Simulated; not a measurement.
# Timings for CInOSi: r²SCAN, CCSD(T) and more

CInOSi (SMILES [O-][Si]#[C][In]) has 4 atoms, and is taken here with a charge of −1 and with spin multiplicity 1. A run at the CCSD(T)/def2-SVPD level (99 basis functions) needed 23 s, on 1 thread of an AMD EPYC (Zen 3). Every run below took under a minute.

Neighbour distances: In–C 2.11 Å, Si–O 1.56 Å, Si–C 1.69 Å. Single points, computed with an electronic-structure code. Settings: core potential. Each one ran with 1 thread of an AMD EPYC (Zen 3).
- PBE0 (def2-TZVPD, 176 functions; also forces): 20 s; energy −592.76657 hartree, HOMO–LUMO gap 3.85 eV
- MP2 (def2-TZVPPD, 181 functions; 11 frozen orbitals): 23 s; energy −591.69519 hartree, correlation energy −0.80682 hartree
- CCSD(T) (def2-SVPD, 99 functions; 11 frozen orbitals): 23 s; energy −591.20762 hartree, correlation energy −0.56182 hartree

No ratio to PBE0/def2-TZVPD is drawn for MP2/def2-TZVPPD or CCSD(T)/def2-SVPD, since the runs differ in settings.

Another geometry was used too. Neighbour distances: In–C 2.07 Å, Si–O 1.53 Å, Si–C 1.72 Å. Single point, computed with an electronic-structure code. Settings: def2-SVPD (99 functions); no search from other starts; core potential. r²SCAN-D4 took 5.4 s on 1 thread of an AMD EPYC (Zen 3). Result: energy −592.76264 hartree, HOMO–LUMO gap 2.81 eV.

The CCSD(T)/def2-SVPD run was launched with `dft run input.yaml --threads 1 --pin off --max-ram 2610MiB --events-out events.jsonl --progress --plain --runs-dir runs`.

Times are wall-clock times, each measured once on a host shared with other jobs, which makes it rough. The times of the program are those of a development build of December 2026. Unless noted, its times include a search for a lower state from other starts. Results belong to these settings; their convergence is not shown here.
